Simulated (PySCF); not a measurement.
# The cost of calculations on C4H3F5S

C4H3F5S (SMILES FC(F)(F)C(F)(F)CC=S) has 13 atoms, and is taken here as neutral and with spin multiplicity 1. An NMR calculation at the PBE0/pcSseg-1 level (192 basis functions) finished in 41 s in PySCF, on 1 thread of an Intel Xeon Platinum 8488C (Sapphire Rapids). Every run below took under a minute.

Neighbour distances: C–S 1.61 Å, C–F 1.33 to 1.35 Å, C–C 1.49 to 1.55 Å, C–H 1.09 to 1.10 Å. NMR calculations with field gradients, computed with PySCF 2.14.0 (with in-house routines). Settings: pcSseg-1 (192 functions); density fitting.

| Method | Mean C shielding (ppm) | Mean H shielding (ppm) | HOMO–LUMO gap (eV) | Wall time | Hardware | Notes |
| --- | --- | --- | --- | --- | --- | --- |
| CAM-B3LYP | 39.0 | 25.46 | 6.79 | 33 s | 1 thread, Arm Neoverse V2 |  |
| PBE0 | 44.2 | 25.32 | 4.25 | 41 s | 1 thread, Intel Xeon Platinum 8488C (Sapphire Rapids) | also a triplet excitation and fields on a grid |

No cost ratio is given, since the runs differ in hardware and settings.

Each time is the wall time of a single run on a host shared with other jobs, which makes it rough. Results belong to these settings; their convergence is not shown here.
